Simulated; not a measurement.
# BOCl2 at 6 levels of theory: results, times and hardware

BOCl2 has 4 atoms, and is taken here with a charge of −1 and with spin multiplicity 1. A run at the CCSD(T)/def2-TZVPPD level (179 basis functions) took 20 s, on 2 threads of an Arm Neoverse V2. Every run below took under a minute.

Neighbour distances: B–Cl 1.68 Å, B–O 1.21 Å. No bond of normal length joins BOCl and Cl, which come within 3.05 Å. Single points, run with an electronic-structure code. Settings: def2-TZVPPD (179 functions). Each run used 2 threads of an Arm Neoverse V2.

| Method | Energy (hartree) | Correlation energy (hartree) | HOMO–LUMO gap (eV) | Wall time | Notes |
| --- | --- | --- | --- | --- | --- |
| PBE-D4 | −1020.22429 | – | – | 2.2 s |  |
| r²SCAN-D4 | −1020.59693 | – | – | 4.1 s |  |
| B3LYP-D4 | −1020.75377 | – | – | 3.3 s |  |
| PBE0-D4 | −1020.29204 | – | 4.39 | 2.9 s |  |
| ωB97M-V | −1020.64072 | – | – | 8.0 s |  |
| CCSD(T) | −1019.54129 | −0.78047 | – | 20 s | 12 frozen orbitals |

At the same numerical settings on the same kind of machine, r²SCAN-D4 took about 1.9 times as long as PBE-D4, ωB97M-V about 3.6 times and CCSD(T) about 9.1 times.

The CCSD(T) run was launched with `dft run in.yaml --threads 2 --pin off --events-out ev --progress --plain --max-ram 4352MiB`.

Each time is the wall time of a single run on a shared host, where other jobs can slow it. The program was a development build of December 2026, and later builds may differ in speed. Unless noted, its times include a search for a lower state from other starts. The results hold for the settings shown, and need not be converged.
